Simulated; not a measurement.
# How long does CCSD(T) take for CH5NOZn?

CH5NOZn (SMILES [NH2][Zn][CH2]O) has 9 atoms, and is taken here as neutral and with spin multiplicity 1. A run at the CCSD(T)/def2-TZVPP level (227 basis functions) took 1.7 min, on 4 threads of an Arm Neoverse V2.

Neighbour distances include: Zn–N 1.82 Å, Zn–C 1.95 Å, C–O 1.43 Å, O–H 0.96 Å. Single points, run with an electronic-structure code. Hardware for each run: 4 threads of an Arm Neoverse V2.

| Method | Basis | Energy (hartree) | Correlation energy (hartree) | HOMO–LUMO gap (eV) | Dipole (D) | Wall time | Notes |
| --- | --- | --- | --- | --- | --- | --- | --- |
| LDA | def2-TZVPP (227 functions) | −1946.28612 | – | 4.61 | – | 0.95 s |  |
| revPBE-D4 | def2-TZVPP (227 functions) | −1950.38931 | – | 4.56 | – | 1.4 s |  |
| B97M-V | def2-TZVPP (227 functions) | −1950.15190 | – | 4.90 | – | 7.0 s |  |
| r²SCAN-D4 | def2-TZVPP (227 functions) | −1950.43928 | – | 5.24 | 0.98 | 4.0 s | also forces |
| HSE06-D4 | def2-TZVPP (227 functions) | −1950.09564 | – | 5.90 | – | 2.5 s |  |
| PBE0-D4 | def2-TZVPP (227 functions) | −1950.10619 | – | 6.67 | – | 2.4 s |  |
| r²SCAN0-D4 | def2-TZVPP (227 functions) | −1950.37562 | – | 7.13 | – | 3.8 s |  |
| B2PLYP | def2-TZVPP (227 functions) | −1950.13649 | – | – | – | 4.0 s | 12 frozen orbitals |
| MP2 | def2-QZVPP (421 functions) | −1949.22442 | −1.23533 | – | – | 14 s | 12 frozen orbitals |
| RPA@PBE | def2-TZVPP (227 functions) | −1949.51907 | −1.65014 | – | – | 3.4 s | 12 frozen orbitals |
| CCSD(T) | def2-TZVPP (227 functions) | −1949.10086 | −1.16232 | – | – | 1.7 min | 12 frozen orbitals |

On like hardware and at like settings, B2PLYP/def2-TZVPP took about 2.9 times as long as revPBE-D4/def2-TZVPP, RPA@PBE/def2-TZVPP about 2.4 times and CCSD(T)/def2-TZVPP about 75 times. No ratio to revPBE-D4/def2-TZVPP is drawn for r²SCAN-D4/def2-TZVPP or MP2/def2-QZVPP, since the runs differ in settings.

The CCSD(T)/def2-TZVPP run was launched with `dft run in.yaml --threads 4 --pin off --events-out ev --progress --plain --max-ram 10444MiB`.

Times are wall-clock times, each measured once on a host shared with other jobs, which makes it rough. The program was a development build of December 2026, and later builds may differ in speed. Unless noted, its times include a search for a lower state from other starts. Results belong to these settings; their convergence is not shown here.
